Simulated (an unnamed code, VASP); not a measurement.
Li2HgGeTe4 at 2 levels of theory: results, times and hardware

The system is a crystal of composition Li2HgGeTe4. A relaxation of cell and atoms at the r²SCAN+rVV10 level (8 atoms, 6×6×6 k mesh) needed 3.0 min in the unnamed code, on 4 threads of an Arm Neoverse N1.

Starting cell: 8 atoms, space group I-42m, edges of 7.623 Å, angles of 131.7°, 131.7° and 70.6°, 30.20 Å³ per atom. Relaxation of cell and atoms, computed with the unnamed code. Settings: plane waves to 500 eV with PAW; a 6×6×6 k mesh; no spin polarisation. r²SCAN+rVV10 took 3.0 min on 4 threads of an Arm Neoverse N1. Result: relaxed volume 30.51 Å³/atom, gap 0.81 eV.

The cell is the same as at the start above. Single point with forces and stress, computed with VASP 6.6.1. Settings: plane waves to 750 eV with PAW (Ge_d, Hg, Li_sv, Te); a 6×6×6 k mesh; no spin polarisation; PBEsol with 1 MPI rank on an Intel Xeon (Emerald Rapids). Result: gap 0.46 eV, pressure 0.1 GPa, largest force 0.012 eV/Å.

The r²SCAN+rVV10 run was launched with:
    dft run input.yaml --threads 4 --pin off --max-ram 4608MiB --backend cpu --events-out ev --progress --plain --runs-dir out

Each time is the wall time of a single run on a host shared with other jobs, which makes it rough. The times of the unnamed code are those of a development build of December 2026. Gaps are read on the k mesh, which can miss the band edges. The results hold for the settings shown, and need not be converged.
